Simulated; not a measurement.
# How long does r²SCAN take for C2H5ClFSi?

C2H5ClFSi (SMILES F.[CH2][C][SiH2]Cl) has 10 atoms, and is taken here as neutral and with spin multiplicity 2. A run at the r²SCAN-D4/def2-SVP level (103 basis functions) needed 11 s, on 2 threads of an AMD EPYC (Zen 3).

Neighbour distances include: Si–Cl 2.08 Å, Si–C 1.82 Å, C–C 1.29 Å, Si–H 1.46 Å. No bond of normal length joins C2H4ClSi and HF, which come within 1.99 Å. Single points, computed with an electronic-structure code. Settings: unrestricted. Each one ran with 2 threads of an AMD EPYC (Zen 3).

| Method | Basis | Energy (hartree) | Wall time | Notes |
| --- | --- | --- | --- | --- |
| r²SCAN-D4 | def2-SVP (103 functions) | −928.18876 | 11 s | no search from other starts |
| HF | STO-3G (38 functions) | −915.85862 | 1.8 s |  |

No cost ratio is given, since the runs differ in settings. ⟨S²⟩ of the unrestricted determinant reaches 1.09, against 0.75 for a pure spin state.

The r²SCAN-D4/def2-SVP run was launched with `dft run input.yaml --threads 2 --pin off --max-ram 4350MiB --events-out events.jsonl --progress --plain --runs-dir runs`.

Times are wall-clock times, each measured once on a host shared with other jobs, which makes it rough. The program was a development build of December 2026, and later builds may differ in speed. Unless noted, its times include a search for a lower state from other starts. Results belong to these settings; their convergence is not shown here.
